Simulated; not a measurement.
The cost of calculations on B2SiH4

B2SiH4 has 7 atoms, and is taken here as neutral and with spin multiplicity 1. A run at the CCSD(T)/def2-TZVPP level (160 basis functions) finished in 12 s, on 2 threads of an Arm Neoverse V2. Every run below took under a minute.

Neighbour distances: B–Si 1.93 to 1.99 Å, B–B 1.59 Å, Si–H 1.59 Å, B–H 1.18 to 1.37 Å. Single points, run with an electronic-structure code. Settings: def2-TZVPP (160 functions). Each one ran with 2 threads of an Arm Neoverse V2.

Method     Energy (hartree)  Correlation energy (hartree)  HOMO–LUMO gap (eV)  Wall time  Notes
PBE-D4     −341.30995        –                             –                   1.3 s
r²SCAN-D4  −341.47762        –                             –                   3.0 s
B3LYP-D4   −341.57504        –                             –                   1.6 s
PBE0-D4    −341.34649        –                             5.82                1.7 s
ωB97M-V    −341.47957        –                             –                   5.5 s
CCSD(T)    −340.94196        −0.40610                      –                   12 s       7 frozen orbitals

At the same numerical settings on the same kind of machine, r²SCAN-D4 took about 2.3 times as long as PBE-D4, ωB97M-V about 4.2 times and CCSD(T) about 8.9 times.

The CCSD(T) run was launched with:
    dft run in.yaml --threads 2 --pin off --events-out ev --progress --plain --max-ram 4352MiB

Each time is the wall time of a single run on a shared host, where other jobs can slow it. The program was a development build of December 2026, and later builds may differ in speed. Unless noted, its times include a search for a lower state from other starts. The results hold for the settings shown, and need not be converged.
